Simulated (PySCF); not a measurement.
# C7H14GeO: results and run times by method

C7H14GeO (SMILES CC1([O][GeH3])CC2CC1C2) has 23 atoms, and is taken here as neutral and with spin multiplicity 1. An NMR calculation at the PBE0/pcSseg-1 level (247 basis functions) finished in 59 s in PySCF, on 1 thread of an Arm Neoverse V2. Every run below took under five minutes.

Neighbour distances include: Ge–O 1.79 Å, C–O 1.42 Å, C–C 1.52 to 1.56 Å, Ge–H 1.53 to 1.54 Å. NMR calculations, computed with PySCF 2.14.0 (with in-house routines). Settings: pcSseg-1 (247 functions); density fitting. Each run used 1 thread of an Arm Neoverse V2.

| Method | Mean C shielding (ppm) | Mean H shielding (ppm) | HOMO–LUMO gap (eV) | Wall time | Notes |
| --- | --- | --- | --- | --- | --- |
| KT2 | 135.0 | 28.74 | 5.80 | 78 s |  |
| PBE0 | 138.0 | 28.96 | 8.25 | 59 s | also field gradients |

No ratio is drawn from the two times, since the runs differ in settings.

Each time is the wall time of a single run on a host shared with other jobs, which makes it rough. The results hold for the settings shown, and need not be converged.
